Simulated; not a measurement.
# Ga7Sb7 at 2 levels of theory: results, times and hardware

The system is a slab of composition Ga7Sb7. A run at the r²SCAN level (14 atoms, 6×8×1 k mesh) took 97 s, on 4 threads of an Intel Xeon at 2.3 GHz. Every run below took under five minutes.

Cell: 14 atoms, edges of 6.110, 4.320 and 29.498 Å, angles of 90°. Single points with forces, computed with an electronic-structure code. Settings: no spin polarisation. Each one ran with 4 threads of an Intel Xeon at 2.3 GHz.

| Method | Basis | k mesh | Gap (eV) | Largest force (eV/Å) | Wall time |
| --- | --- | --- | --- | --- | --- |
| PBEsol | PAW (an earlier set), 420 eV | 2×4×1 | 0.28 | 0.038 | 19 s |
| r²SCAN | PAW (an earlier set), 500 eV | 6×8×1 | 0.57 | 0.067 | 97 s |

No cost ratio is given, since the runs differ in settings.

The r²SCAN run was launched with `dft run input.yaml --threads 4 --pin off --max-ram 7168MiB --backend cpu --events-out ev --progress --plain --runs-dir out`.

Each time is the wall time of a single run on a shared host, where other jobs can slow it. The times of the program are those of a development build of December 2026. Gaps lie between the cell's highest filled and lowest empty level on the k mesh. Results belong to these settings; their convergence is not shown here.
